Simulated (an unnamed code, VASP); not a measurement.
# The cost of calculations on SbAsSe4

The system is a crystal of composition SbAsSe4. A relaxation of cell and atoms at the r²SCAN+rVV10 level (6 atoms, 4×6×4 k mesh) finished in 5.4 min in the unnamed code, on 2 threads of an Arm Neoverse V1.

Starting cell: 6 atoms, space group P2/m, edges of 6.357, 3.808 and 6.022 Å, angles of 90°, 89.6° and 90°, 24.30 Å³ per atom. Relaxation of cell and atoms, computed with the unnamed code. Settings: plane waves to 500 eV with PAW; a 4×6×4 k mesh; no spin polarisation. r²SCAN+rVV10 took 5.4 min on 2 threads of an Arm Neoverse V1. Result: relaxed volume 24.95 Å³/atom, no gap.

The cell is the same as at the start above. Single point with forces, stress and fields on a grid, run with VASP 6.6.1. Settings: plane waves to 500 eV with PAW (As, Sb, Se); a 4×6×4 k mesh; no spin polarisation; PBEsol with 1 MPI rank on an Intel Xeon. Result: no gap, pressure 0.1 GPa, largest force 0.009 eV/Å.

The r²SCAN+rVV10 run was launched with `dft run input.yaml --threads 2 --pin off --max-ram 2211MiB --backend cpu --events-out ev --progress --plain --runs-dir out`.

Times are wall-clock times, each measured once on a host shared with other jobs, which makes it rough. The times of the unnamed code are those of a development build of December 2026. Results belong to these settings; their convergence is not shown here.
